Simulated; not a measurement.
# How long does HSE06 take for LiZn31S32?

The system is a supercell of composition LiZn31S32 with a charge of +1 per cell. A run at the HSE06 level (64 atoms, 1×1×1 shifted k mesh) took 63 s, on one NVIDIA GB300 GPU and 8 threads of an Arm Neoverse V2. Every run below took under five minutes.

Cell: 64 atoms, edges of 10.713 Å, angles of 90°, 19.21 Å³ per atom. Single point with forces, populations and analysis of states, run with an electronic-structure code. Settings: plane waves to 420 eV with PAW; a 1×1×1 shifted k mesh; spin-polarised; symmetry off. HSE06 took 63 s on one NVIDIA GB300 GPU and 8 threads of an Arm Neoverse V2. Result: largest force 0.142 eV/Å.

At one k point in this cell, the results of HSE06 may be off.

Starting cell: 64 atoms, edges of 10.713 Å, angles of 90°, 19.21 Å³ per atom. Its atoms' positions may differ from those above. Relaxation of the atoms, computed with an electronic-structure code. Further output: populations. Settings: plane waves to 420 eV with PAW; a 1×1×1 shifted k mesh; spin-polarised; symmetry off. PBEsol took 7.4 s on one NVIDIA GB300 GPU and 8 threads of an Arm Neoverse V2. Result: gap 0.05 eV, net moment 1.75 μB.

The HSE06 run was launched with `dft run in.yaml --threads 8 --pin off --max-ram 118750MiB --runs-dir r --events-out ev --progress --plain --backend cuda --devices 0,`.

Each time is the wall time of a single run on a shared host, where other jobs can slow it. Other jobs may have used the GPU too. The times of the program are those of a development build of December 2026. With spin, its times can include a search for a lower state. Gaps lie between the cell's highest filled and lowest empty level on the k mesh. The results hold for the settings shown, and need not be converged.
